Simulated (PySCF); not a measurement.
# Timings for C4H4FNO: mPW1PW91 and PBE0

C4H4FNO (SMILES FCc1ccon1) has 11 atoms, and is taken here as neutral and with spin multiplicity 1. An NMR calculation at the PBE0/pcSseg-1 level (139 basis functions) finished in 14 s in PySCF, on 1 thread of an Arm Neoverse V1. Every run below took under a minute.

Neighbour distances include: C–F 1.37 Å, N–O 1.35 Å, C–O 1.33 Å, C–N 1.31 Å. NMR calculations, computed with PySCF 2.14.0 (with in-house routines). Settings: pcSseg-1 (139 functions); density fitting. Hardware for each run: 1 thread of an Arm Neoverse V1.
- PBE0 (also fields on a grid): 14 s; mean C shielding 55.8 ppm, mean H shielding 24.83 ppm, HOMO–LUMO gap 7.36 eV
- mPW1PW91 (continuum solvent, acetone; also field gradients): 12 s; mean C shielding 53.1 ppm, mean H shielding 24.61 ppm, HOMO–LUMO gap 7.35 eV

No cost ratio is given, since the runs differ in settings.

Times are wall-clock times, each measured once on a shared host, where other jobs can slow it. Results belong to these settings; their convergence is not shown here.
